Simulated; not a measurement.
# C2H12N2Si2: results and run times by method

C2H12N2Si2 has 18 atoms, and is taken here as neutral and with spin multiplicity 1. A run at the CCSD(T)/def2-TZVPP level (376 basis functions) needed 32 s, on one NVIDIA H100 GPU and 2 threads of an AMD EPYC 7R13 (Zen 3). Every run below took under a minute.

Neighbour distances include: Si–Si 2.35 Å, Si–N 1.71 to 1.72 Å, C–N 1.44 to 1.45 Å, Si–H 1.49 to 1.50 Å. Single points, run with an electronic-structure code.

| Method | Basis | Energy (hartree) | Correlation energy (hartree) | HOMO–LUMO gap (eV) | Wall time | Hardware | Notes |
| --- | --- | --- | --- | --- | --- | --- | --- |
| LDA | def2-TZVPP (376 functions) | −768.03151 | – | – | 9.5 s | 1 × NVIDIA H100 + 2 threads, AMD EPYC 7R13 (Zen 3) |  |
| PBE-D4 | def2-TZVPP (376 functions) | −771.50739 | – | – | 8.6 s | 1 × NVIDIA H100 + 2 threads, AMD EPYC 7R13 (Zen 3) |  |
| B97M-V | def2-TZVPP (376 functions) | −771.88837 | – | – | 13 s | 1 × NVIDIA H100 + 2 threads, AMD EPYC 7R13 (Zen 3) |  |
| r²SCAN-D4 | def2-TZVPP (376 functions) | −771.88771 | – | – | 9.5 s | 1 × NVIDIA H100 + 2 threads, AMD EPYC 7R13 (Zen 3) |  |
| HF | STO-3G (50 functions) | −760.51951 | – | – | 0.55 s | 2 threads, AMD EPYC 7R13 (Zen 3) |  |
| B3LYP-D4 | def2-TZVPP (376 functions) | −772.13123 | – | – | 12 s | 1 × NVIDIA H100 + 2 threads, AMD EPYC 7R13 (Zen 3) |  |
| PBE0-D4 | def2-TZVPP (376 functions) | −771.59085 | – | 6.79 | 14 s | 1 × NVIDIA H100 + 2 threads, AMD EPYC 7R13 (Zen 3) |  |
| ωB97M-V | def2-TZVPP (376 functions) | −771.90460 | – | – | 19 s | 1 × NVIDIA H100 + 2 threads, AMD EPYC 7R13 (Zen 3) |  |
| B2PLYP | def2-TZVPP (376 functions) | −771.64051 | – | – | 15 s | 1 × NVIDIA H100 + 2 threads, AMD EPYC 7R13 (Zen 3) | 14 frozen orbitals |
| MP2 | def2-QZVPP (728 functions) | −770.74993 | −1.10092 | – | 15 s | 1 × NVIDIA H100 + 2 threads, AMD EPYC 7R13 (Zen 3) | 14 frozen orbitals |
| RPA@PBE | def2-TZVPP (376 functions) | −771.32131 | −1.77564 | – | 14 s | 1 × NVIDIA H100 + 2 threads, AMD EPYC 7R13 (Zen 3) | 14 frozen orbitals |
| CCSD(T) | def2-TZVPP (376 functions) | −770.76723 | −1.14604 | – | 32 s | 1 × NVIDIA H100 + 2 threads, AMD EPYC 7R13 (Zen 3) | 14 frozen orbitals |

No ratio to PBE-D4/def2-TZVPP is drawn for the higher levels, because of different settings or a GPU on a shared host. A busy host probably lengthened several of these runs.

The CCSD(T)/def2-TZVPP run was launched with `dft run in.yaml --threads 2 --pin off --events-out ev --progress --plain --max-ram 32768MiB --backend cuda --devices 0, --max-vram 18GiB`.

Each time is the wall time of a single run on a host shared with other jobs, which makes it rough. Other jobs may have used the GPU too. The times of the program are those of a development build of December 2026. Unless noted, its times include a search for a lower state from other starts. Results belong to these settings; their convergence is not shown here.
